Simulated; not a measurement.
# What HF and r²SCAN cost for C4H11NSi

C4H11NSi (SMILES CC(C=N)C[SiH3]) has 17 atoms, and is taken here as neutral and with spin multiplicity 1. A run at the r²SCAN-D4/def2-SVP level (143 basis functions) finished in 1.9 s, on 4 threads of an Arm Neoverse V1. Every run below took under ten seconds.

Neighbour distances include: Si–C 1.90 Å, C–N 1.25 Å, C–C 1.50 to 1.53 Å, Si–H 1.46 to 1.47 Å. Single points, run with an electronic-structure code. Each one ran with 4 threads of an Arm Neoverse V1.
- r²SCAN-D4 (def2-SVP, 143 functions; no search from other starts): 1.9 s; energy −502.85630 hartree
- HF (STO-3G, 45 functions): 0.18 s; energy −495.34542 hartree

No ratio is drawn from the two times, since the runs differ in settings.

The r²SCAN-D4/def2-SVP run was launched with `dft run input.yaml --threads 4 --pin off --max-ram 7830MiB --events-out events.jsonl --progress --plain --runs-dir runs`.

Each time is the wall time of a single run on a host shared with other jobs, which makes it rough. The times of the program are those of a development build of December 2026. Unless noted, its times include a search for a lower state from other starts. The results hold for the settings shown, and need not be converged.
